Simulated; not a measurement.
# What HF and r²SCAN cost for C3H5Be

C3H5Be has 9 atoms, and is taken here as neutral and with spin multiplicity 2. A run at the r²SCAN-D4/def2-SVP level (76 basis functions) needed 3.6 s, on 1 thread of an Intel Xeon Platinum 8375C (Ice Lake). Every run below took under ten seconds.

Neighbour distances: C–C 1.21 to 1.45 Å, Be–C 1.68 Å, C–H 1.09 Å. No bond of normal length joins C3H3Be, H and H, which come within 0.78 Å. Single points, run with an electronic-structure code. Settings: unrestricted. Each one ran with 1 thread of an Intel Xeon Platinum 8375C (Ice Lake).
- r²SCAN-D4 (def2-SVP, 76 functions; no search from other starts): 3.6 s; energy −131.73963 hartree
- HF (STO-3G, 25 functions): 0.28 s; energy −129.40015 hartree

No cost ratio is given, since the runs differ in settings. ⟨S²⟩ of the unrestricted determinant reaches 0.95, against 0.75 for a pure spin state.

The r²SCAN-D4/def2-SVP run was launched with `dft run input.yaml --threads 1 --pin off --max-ram 2610MiB --events-out events.jsonl --progress --plain --runs-dir runs`.

Times are wall-clock times, each measured once on a host shared with other jobs, which makes it rough. The program was a development build of December 2026, and later builds may differ in speed. Unless noted, its times include a search for a lower state from other starts. Results belong to these settings; their convergence is not shown here.
